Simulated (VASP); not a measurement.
# What PBE and r²SCAN cost for NpO2

The system is a periodic cell of composition NpO2. A run at the r²SCAN+U level (3 atoms, 3×3×3 k mesh) took 10 min in VASP, with 1 MPI rank on an Intel Xeon Platinum 8375C (Ice Lake).

Cell: 3 atoms, edges of 3.847, 3.781 and 3.863 Å, angles of 61°, 60.9° and 61.3°, 13.56 Å³ per atom. Single points with forces, stress and populations, computed with VASP 6.6.1. Settings: a 3×3×3 k mesh; spin-polarised. Hardware for each run: 1 MPI rank on an Intel Xeon Platinum 8375C (Ice Lake).

| Method | Basis | Gap (eV) | Pressure (GPa) | Largest force (eV/Å) | Net moment (μB) | Wall time | Notes |
| --- | --- | --- | --- | --- | --- | --- | --- |
| PBE+U | PAW (Np, O), 800 eV | 2.89 | 5.4 | 0.960 | 3.00 | 2.0 min | U = 4 eV on Np |
| r²SCAN+U | PAW (Np, O), 880 eV | 3.54 | 3.5 | 0.976 | 3.00 | 10 min | U = 4 eV on Np |

No cost ratio is given, since the runs differ in settings. The forces show that the atoms are well away from equilibrium. The time of r²SCAN+U includes a first step with PBE, which took 89 s.

Each step of the r²SCAN+U run was launched with `mpirun -np 1 vasp_std > vasp.out`.

Times are wall-clock times, each measured once on a shared host, where other jobs can slow it. Gaps are read on the k mesh, which can miss the band edges. Some runs may not have reached the lowest state. The results hold for the settings shown, and need not be converged.
